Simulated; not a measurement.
# How long does RPA@PBE take for C16H18N2S?

C16H18N2S (SMILES SCCCCc1ccc(N=Nc2ccccc2)cc1) has 37 atoms, and is taken here as neutral and with spin multiplicity 1. A run at the RPA@PBE/def2-SVP level (360 basis functions) took 7.5 s, on one NVIDIA H100 GPU and 2 threads of an AMD EPYC 7R13 (Zen 3), building on an earlier run.

Neighbour distances include: C–S 1.84 Å, N–N 1.27 Å, C–N 1.41 Å, C–C 1.39 to 1.54 Å. Single points, computed with an electronic-structure code. Settings: no search from other starts. Hardware for each run: one NVIDIA H100 GPU and 2 threads of an AMD EPYC 7R13 (Zen 3).

| Method | Basis | Energy (hartree) | Correlation energy (hartree) | HOMO–LUMO gap (eV) | Dipole (D) | Wall time | Notes |
| --- | --- | --- | --- | --- | --- | --- | --- |
| PBE-D4 | def2-SVP (360 functions) | −1126.49567 | – | 1.79 | – | 3.9 s | started from an earlier run |
| r²SCAN-D4 | def2-TZVP (703 functions) | −1128.03316 | – | 2.26 | 1.88 | 9.0 s | density fitting; started from an earlier run; also forces |
| HF | STO-3G (117 functions) | −1109.55783 | – | 10.70 | – | 2.3 s |  |
| PBE0-D4 | def2-SVP (360 functions) | −1126.59337 | – | 4.13 | – | 3.3 s | started from an earlier run |
| MP2 | def2-SVP (360 functions) | −1124.67435 | −2.58231 | – | – | 5.0 s | 23 frozen orbitals; started from an earlier run |
| RPA@PBE | def2-SVP (360 functions) | −1126.02249 | −4.06928 | – | – | 7.5 s | 23 frozen orbitals; started from an earlier run |

No ratio to PBE-D4/def2-SVP is drawn for the higher levels, because of different settings or a start from an earlier run.

The RPA@PBE/def2-SVP run was launched with `dft run in.yaml --threads 2 --pin off --events-out ev --progress --plain --max-ram 22528MiB --backend cuda --devices 0, --max-vram 18GiB`.

Each time is the wall time of a single run on a shared host, where other jobs can slow it. Other jobs may have used the GPU too. The times of the program are those of a development build of December 2026. Results belong to these settings; their convergence is not shown here.
